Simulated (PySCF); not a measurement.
# Timings for GdH12O6: PBE, B3LYP and more

GdH12O6 has 19 atoms, and is taken here with a charge of +3 and with spin multiplicity 1. A run at the B3LYP level (177 basis functions) took 13 s in PySCF, on 4 threads of an Arm Neoverse V1, building on an earlier run. Every run below took under a minute.

Neighbour distances: Gd–O 2.39 Å, O–H 0.99 Å. Single points with forces, computed with PySCF 2.14.0. Settings: Gd lcecp-1-SVP with ECP53, O def2-SVP, H def2-SVP (177 functions); density fitting; 7 f electrons in the core, outside the multiplicity; started from an earlier run. Each one ran with 4 threads of an Arm Neoverse V1.

| Method | Energy (hartree) | HOMO–LUMO gap (eV) | Wall time |
| --- | --- | --- | --- |
| PBE | −492.83871 | 6.74 | 12 s |
| HF | −490.57268 | 18.17 | 5.8 s |
| B3LYP | −493.34528 | 9.05 | 13 s |
| TPSSh | −493.30093 | 8.20 | 20 s |

No ratio to PBE is drawn for B3LYP or TPSSh, because of a start from an earlier run.

The B3LYP run was launched with `OMP_NUM_THREADS=4 python run.py`.

Each time is the wall time of a single run on a shared host, where other jobs can slow it. The results hold for the settings shown, and need not be converged.
